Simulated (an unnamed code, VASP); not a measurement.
# Timings for BeCu2SiSe4: PBE and r²SCAN

The system is a crystal of composition BeCu2SiSe4. A run at the r²SCAN level (8 atoms, 8×8×8 k mesh) needed 66 s in the unnamed code, on 2 threads of an Arm Neoverse V2.

Cell: 8 atoms, space group I-42m, edges of 6.734 Å, angles of 133.5°, 133.5° and 67.8°, 19.71 Å³ per atom. Single points with forces, stress and bands on a path, computed with the unnamed code. Settings: an 8×8×8 k mesh; no spin polarisation. Each one ran with 2 threads of an Arm Neoverse V2.
- PBE (plane waves to 420 eV with PAW): 32 s; gap 0.66 eV, pressure 2.0 GPa, largest force 0.169 eV/Å
- r²SCAN (plane waves to 500 eV with PAW): 66 s; gap 1.00 eV, pressure 0.0 GPa, largest force 0.002 eV/Å

No cost ratio is given, since the runs differ in settings.

Starting cell: 8 atoms, space group I-42m, edges of 6.673 Å, angles of 133.3°, 133.3° and 68.2°, 19.35 Å³ per atom. Relaxation of cell and atoms, run with VASP 6.6.1. Settings: plane waves to 660 eV with PAW (Be, Cu, Se, Si); a 6×6×6 k mesh; no spin polarisation; r²SCAN+rVV10. Result: relaxed volume 19.54 Å³/atom, gap 1.01 eV.

The r²SCAN run was launched with `dft run input.yaml --threads 2 --pin off --max-ram 3686MiB --backend cpu --events-out ev --progress --plain --runs-dir out`.

Times are wall-clock times, each measured once on a shared host, where other jobs can slow it. The unnamed code was a development build of December 2026, and later builds may differ in speed. Gaps are read on the k mesh, which can miss the band edges. The results hold for the settings shown, and need not be converged.
